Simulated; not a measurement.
# NiGe: results and run times by method

The system is a crystal of composition NiGe. A run at the HSE06 level (8 atoms, 4×6×4 k mesh) needed 33 s, on 8 threads of an AMD EPYC 9R45 (Zen 5). Every run below took under five minutes.

Cell: 8 atoms, space group Pnma, edges of 5.312, 3.440 and 5.738 Å, angles of 90°, 13.11 Å³ per atom. Single points with forces and stress, computed with an electronic-structure code. Settings: no spin polarisation.
- PBEsol (plane waves to 420 eV with PAW (an earlier set); 4×4×2 mesh): 2.6 s on 4 threads of an Arm Neoverse V2; no gap, pressure 0.0 GPa, largest force 0.078 eV/Å
- r²SCAN (plane waves to 500 eV with PAW (an earlier set); 8×10×6 mesh): 35 s on 4 threads of an Intel Xeon Platinum 8259CL (Cascade Lake); no gap, pressure 1.9 GPa, largest force 0.099 eV/Å
- HSE06 (plane waves to 420 eV with PAW (an earlier set); 4×6×4 mesh): 33 s on 8 threads of an AMD EPYC 9R45 (Zen 5); no gap, pressure 0.6 GPa, largest force 0.062 eV/Å

No ratio to PBEsol is drawn for r²SCAN or HSE06, since the runs differ in hardware and settings.

Starting cell: 8 atoms, space group Pnma, edges of 5.330, 3.451 and 5.771 Å, angles of 90°, 13.27 Å³ per atom. Relaxations of cell and atoms, computed with an electronic-structure code. Further output: fields on a grid. Settings: an 8×10×6 k mesh; no spin polarisation. Each run used 4 threads of an Intel Xeon Platinum 8259CL (Cascade Lake).
- PBE (plane waves to 420 eV with PAW (an earlier set)): 2.2 min; relaxed volume 13.73 Å³/atom, no gap
- r²SCAN (plane waves to 500 eV with PAW (an earlier set)): 4.1 min; relaxed volume 13.30 Å³/atom, no gap

No cost ratio is given, since the runs differ in settings.

The HSE06 run was launched with `dft run input.yaml --threads 8 --pin off --max-ram 22528MiB --backend cpu --events-out ev --progress --plain --runs-dir out`.

Each time is the wall time of a single run on a shared host, where other jobs can slow it. The program was a development build of December 2026, and later builds may differ in speed. The 4×4×2 mesh is coarse, and a denser one would cost more. Results belong to these settings; their convergence is not shown here.
